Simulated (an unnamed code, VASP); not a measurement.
# LaGaO3: results and run times by method

The system is a crystal of composition LaGaO3. A relaxation of cell and atoms at the r²SCAN+rVV10 level (10 atoms, 6×6×6 k mesh) finished in 1.7 min in the unnamed code, on 4 threads of an AMD EPYC (Zen 3).

Starting cell: 10 atoms, space group R-3, edges of 5.946 Å, angles of 54.7°, 13.01 Å³ per atom. Relaxation of cell and atoms, run with the unnamed code. Further output: fields on a grid. Settings: plane waves to 500 eV with PAW; a 6×6×6 k mesh; no spin polarisation. r²SCAN+rVV10 took 1.7 min on 4 threads of an AMD EPYC (Zen 3). Result: relaxed volume 13.02 Å³/atom, gap 4.27 eV.

The cell is the same as at the start above. Single point with forces, stress and fields on a grid, computed with VASP 6.6.1. Settings: plane waves to 600 eV with PAW (Ga_d, La, O); a 6×6×6 k mesh; no spin polarisation; PBEsol with 1 MPI rank on an AMD EPYC (Zen 5). Result: gap 3.68 eV, pressure 0.0 GPa, largest force 0.041 eV/Å.

The r²SCAN+rVV10 run was launched with `dft run input.yaml --threads 4 --pin off --max-ram 4608MiB --backend cpu --events-out ev --progress --plain --runs-dir out`.

Each time is the wall time of a single run on a host shared with other jobs, which makes it rough. The times of the unnamed code are those of a development build of December 2026. Gaps are read on the k mesh, which can miss the band edges. The results hold for the settings shown, and need not be converged.
